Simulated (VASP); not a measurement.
# Timings for PdAuTl: PBE and HSE06

The system is a crystal of composition PdAuTl. A run at the HSE06 level (9 atoms, 2×2×3 k mesh) took 40 min in VASP, with 1 MPI rank on an Intel Xeon.

Cell: 9 atoms, space group P-62m, edges of 7.395, 7.395 and 3.545 Å, angles of 90°, 90° and 120°, 18.65 Å³ per atom. Single points with forces and stress, run with VASP 6.6.1. Settings: no spin polarisation.
- PBE (plane waves to 520 eV with PAW (Au, Pd, Tl_d); 5×5×10 mesh): 10 min with 1 MPI rank on an Intel Xeon (Emerald Rapids); no gap, pressure 11.8 GPa, largest force 3.875 eV/Å
- HSE06 (plane waves to 400 eV with PAW (Au, Pd, Tl_d); 2×2×3 mesh; PRECFOCK = Fast; also fields on a grid): 40 min with 1 MPI rank on an Intel Xeon; no gap, pressure 7.6 GPa, largest force 3.433 eV/Å

No cost ratio is given, since the runs differ in hardware and settings. The forces show that the atoms are well away from equilibrium. The time of HSE06 includes a first step with PBE, which took 36 s.

Each step of the HSE06 run was launched with `mpirun -np 1 vasp_std > vasp.out`.

Each time is the wall time of a single run on a host shared with other jobs, which makes it rough. The 2×2×3 mesh is coarse, and a denser one would cost more. Results belong to these settings; their convergence is not shown here.
